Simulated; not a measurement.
# How long does B3LYP take for C12H14F2I3NO5S?

C12H14F2I3NO5S has 38 atoms, and is taken here with a charge of +1 and with spin multiplicity 2. A run at the B3LYP-D4/def2-TZVP level (891 basis functions) needed 39 s, on one NVIDIA H100 GPU and 2 threads of an AMD EPYC 7R13 (Zen 3), building on an earlier run.

Neighbour distances include: C–I 2.10 to 2.12 Å, S–O 1.48 to 1.52 Å, C–S 1.92 Å, C–F 1.35 to 1.37 Å. No bond of normal length joins C4H12N and C8H2F2I3O5S, which come within 1.96 Å. Single points, run with an electronic-structure code. Settings: def2-TZVP (891 functions); unrestricted; no search from other starts; density fitting; core potential. Hardware for each run: one NVIDIA H100 GPU and 2 threads of an AMD EPYC 7R13 (Zen 3).

| Method | Energy (hartree) | Wall time | Notes |
| --- | --- | --- | --- |
| PBE-D4 | −2386.35768 | 36 s | started from an earlier run |
| B3LYP-D4 | −2388.07616 | 39 s | started from an earlier run |
| PBE0-D4 | −2386.44184 | 45 s |  |

No ratio to PBE-D4 is drawn for B3LYP-D4 or PBE0-D4, because of different settings or a start from an earlier run. A busy host probably lengthened the runs of PBE-D4, B3LYP-D4 and PBE0-D4.

Another geometry was used too. Neighbour distances include: C–I 2.10 to 2.17 Å, S–O 1.42 to 1.55 Å, C–S 1.92 Å, C–F 1.36 to 1.41 Å. No bond of normal length joins C4H12N and C8H2F2I3O5S, which come within 1.97 Å. The geometry need not be a minimum. Single point with forces, run with an electronic-structure code. Settings: def2-TZVPP (1008 functions); unrestricted; no search from other starts; density fitting; core potential. B97M-V took 77 s on one NVIDIA H100 GPU and 2 threads of an AMD EPYC 7R13 (Zen 3). Result: energy −2387.36182 hartree.

The B3LYP-D4/def2-TZVP run was launched with `dft run in.yaml --threads 2 --pin off --events-out ev --progress --plain --max-ram 32768MiB --backend cuda --devices 0, --max-vram 18GiB`.

Each time is the wall time of a single run on a host shared with other jobs, which makes it rough. Other jobs may have used the GPU too. The program was a development build of December 2026, and later builds may differ in speed. The results hold for the settings shown, and need not be converged.
